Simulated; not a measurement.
# CH3ClFSc: results and run times by method

CH3ClFSc has 7 atoms, and is taken here with a charge of +1 and with spin multiplicity 2. A run at the CCSD(T)/cc-pVDZ level (104 basis functions) took 3.0 min, on 1 thread of an Arm Neoverse V2. Every run below took under five minutes.

Neighbour distances: Sc–Cl 2.31 Å, Sc–F 1.83 Å, Sc–C 2.16 Å, C–H 1.10 Å. Single points, computed with an electronic-structure code. Settings: unrestricted. Each one ran with 1 thread of an Arm Neoverse V2.
- HF (cc-pVDZ, 104 functions): 12 s; energy −1358.19054 hartree
- B3LYP (6-31G*, 91 functions): 29 s; energy −1360.42763 hartree
- MP2 (cc-pVDZ, 104 functions; 12 frozen orbitals): 17 s; energy −1358.87139 hartree, correlation energy −0.68086 hartree
- CCSD(T) (cc-pVDZ, 104 functions; 12 frozen orbitals): 3.0 min; energy −1358.93413 hartree, correlation energy −0.74359 hartree

No ratio to HF/cc-pVDZ is drawn for B3LYP/6-31G*, MP2/cc-pVDZ or CCSD(T)/cc-pVDZ, because of different settings or searches for a lower state. MP2/cc-pVDZ gives 92 % of the correlation energy of CCSD(T)/cc-pVDZ.

The CCSD(T)/cc-pVDZ run was launched with `dft run molecule.yaml --threads 1 --pin off --max-ram 2610MiB --events-out events.jsonl --progress --plain --runs-dir runs`.

Times are wall-clock times, each measured once on a host shared with other jobs, which makes it rough. The program was a development build of December 2026, and later builds may differ in speed. Unless noted, its times include a search for a lower state from other starts. Results belong to these settings; their convergence is not shown here.
